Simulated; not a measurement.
# C2H2OSn: results and run times by method

C2H2OSn has 6 atoms, and is taken here with a charge of +1 and with spin multiplicity 2. A run at the r²SCAN-D4/def2-SVP level (78 basis functions) finished in 6.0 s, on 1 thread of an Arm Neoverse V1. Every run below took under ten seconds.

Neighbour distances: Sn–C 2.39 Å, C–O 1.14 Å, C–C 1.32 Å, C–H 1.10 Å. No bond of normal length joins C2HOSn and H, which come within 2.26 Å. Single points, run with an electronic-structure code. Settings: unrestricted. Each one ran with 1 thread of an Arm Neoverse V1.
- r²SCAN-D4 (def2-SVP, 78 functions; no search from other starts; core potential): 6.0 s; energy −366.40917 hartree
- HF (STO-3G, 44 functions): 7.8 s; energy −6112.71424 hartree

No ratio is drawn from the two times, since the runs differ in settings. ⟨S²⟩ of the unrestricted determinant reaches 1.04, against 0.75 for a pure spin state.

The r²SCAN-D4/def2-SVP run was launched with `dft run input.yaml --threads 1 --pin off --max-ram 2610MiB --events-out events.jsonl --progress --plain --runs-dir runs`.

Times are wall-clock times, each measured once on a shared host, where other jobs can slow it. The program was a development build of December 2026, and later builds may differ in speed. Unless noted, its times include a search for a lower state from other starts. Results belong to these settings; their convergence is not shown here.
